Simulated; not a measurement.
# C2HAlNaO at 2 levels of theory: results, times and hardware

C2HAlNaO (SMILES [CH]1[C]2[O][Al][Na]12) has 6 atoms, and is taken here as neutral and with spin multiplicity 2. A run at the CCSD(T)/def2-SVP level (80 basis functions) took 18 s, on 1 thread of an Arm Neoverse V2. Every run below took under a minute.

Neighbour distances include: Na–Al 3.24 Å, Al–O 1.89 Å, Na–C 2.59 to 2.69 Å, C–O 1.27 Å. Single points, run with an electronic-structure code. Settings: unrestricted. Hardware for each run: 1 thread of an Arm Neoverse V2.

| Method | Basis | Energy (hartree) | Correlation energy (hartree) | Wall time | Notes |
| --- | --- | --- | --- | --- | --- |
| MP2 | def2-TZVPP (181 functions) | −555.74058 | −0.75841 | 23 s | 9 frozen orbitals |
| CCSD(T) | def2-SVP (80 functions) | −555.18203 | −0.52379 | 18 s | 9 frozen orbitals |

No ratio is drawn from the two times, since the runs differ in settings.

The CCSD(T)/def2-SVP run was launched with `dft run input.yaml --threads 1 --pin off --max-ram 2610MiB --events-out events.jsonl --progress --plain --runs-dir runs`.

Times are wall-clock times, each measured once on a host shared with other jobs, which makes it rough. The times of the program are those of a development build of December 2026. Unless noted, its times include a search for a lower state from other starts. Results belong to these settings; their convergence is not shown here.
